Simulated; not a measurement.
# Timings for GeSiPH7: r²SCAN, CCSD(T) and more

GeSiPH7 (SMILES [SiH3][GeH2][PH2]) has 10 atoms, and is taken here as neutral and with spin multiplicity 1. A run at the CCSD(T)/def2-TZVP level (164 basis functions) finished in 18 s, on 2 threads of an Intel Xeon 6975P-C (Granite Rapids). Every run below took under a minute.

Neighbour distances include: Ge–P 2.36 Å, Ge–Si 2.40 Å, Ge–H 1.55 Å, P–H 1.43 Å. Single points, run with an electronic-structure code. Each run used 2 threads of an Intel Xeon 6975P-C (Granite Rapids).

| Method | Basis | Energy (hartree) | Correlation energy (hartree) | HOMO–LUMO gap (eV) | Dipole (D) | Wall time | Notes |
| --- | --- | --- | --- | --- | --- | --- | --- |
| PBE0 | def2-TZVPD (203 functions) | −2711.55574 | – | 6.73 | 0.74 | 4.5 s | also forces |
| CCSD(T) | def2-TZVP (164 functions) | −2709.74126 | −0.60711 | – | – | 18 s | 19 frozen orbitals |

No cost ratio is given, since the runs differ in settings.

Another geometry was used too. Neighbour distances include: Ge–P 2.30 Å, Ge–Si 2.36 Å, Ge–H 1.52 Å, P–H 1.39 Å. Single point, run with an electronic-structure code. Settings: def2-SVP (103 functions); no search from other starts. r²SCAN-D4 took 1.2 s on 2 threads of an Intel Xeon 6975P-C (Granite Rapids). Result: energy −2711.52899 hartree, HOMO–LUMO gap 5.81 eV.

The CCSD(T)/def2-TZVP run was launched with `dft run input.yaml --threads 2 --pin off --max-ram 4350MiB --events-out events.jsonl --progress --plain --runs-dir runs`.

Each time is the wall time of a single run on a host shared with other jobs, which makes it rough. The program was a development build of December 2026, and later builds may differ in speed. Unless noted, its times include a search for a lower state from other starts. Results belong to these settings; their convergence is not shown here.
